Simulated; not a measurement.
# C2H2O2 at 8 levels of theory: results, times and hardware

C2H2O2 has 6 atoms, and is taken here with a charge of +1 and with spin multiplicity 2. A run at the CCSD(T)/def2-TZVPP level (152 basis functions) needed 96 s, on 2 threads of an Arm Neoverse V1. Every run below took under five minutes.

Neighbour distances: C–O 1.16 to 1.38 Å, C–C 1.32 Å, O–H 0.96 Å, C–H 1.08 Å. Single points, run with an electronic-structure code. Settings: unrestricted. Hardware for each run: 2 threads of an Arm Neoverse V1.

| Method | Basis | Energy (hartree) | Correlation energy (hartree) | Wall time | Notes |
| --- | --- | --- | --- | --- | --- |
| PBE-D4 | def2-TZVPP (152 functions) | −227.31718 | – | 2.4 s |  |
| r²SCAN-D4 | def2-TZVPP (152 functions) | −227.44451 | – | 5.0 s |  |
| B3LYP-D4 | def2-TZVPP (152 functions) | −227.56226 | – | 2.8 s |  |
| PBE0-D4 | def2-TZVPP (152 functions) | −227.30683 | – | 2.7 s |  |
| ωB97M-V | def2-TZVPP (152 functions) | −227.48760 | – | 9.0 s |  |
| B2PLYP | def2-TZVPP (152 functions) | −227.39815 | – | 4.4 s | 4 frozen orbitals |
| MP2 | def2-QZVPP (288 functions) | −227.14499 | −0.78070 | 20 s | 4 frozen orbitals |
| CCSD(T) | def2-TZVPP (152 functions) | −227.13029 | −0.77575 | 96 s | 4 frozen orbitals |

No ratio to PBE-D4/def2-TZVPP is drawn for the higher levels, because of different settings or searches for a lower state.

The CCSD(T)/def2-TZVPP run was launched with `dft run in.yaml --threads 2 --pin off --events-out ev --progress --plain --max-ram 4352MiB`.

Times are wall-clock times, each measured once on a shared host, where other jobs can slow it. The times of the program are those of a development build of December 2026. Unless noted, its times include a search for a lower state from other starts. Results belong to these settings; their convergence is not shown here.
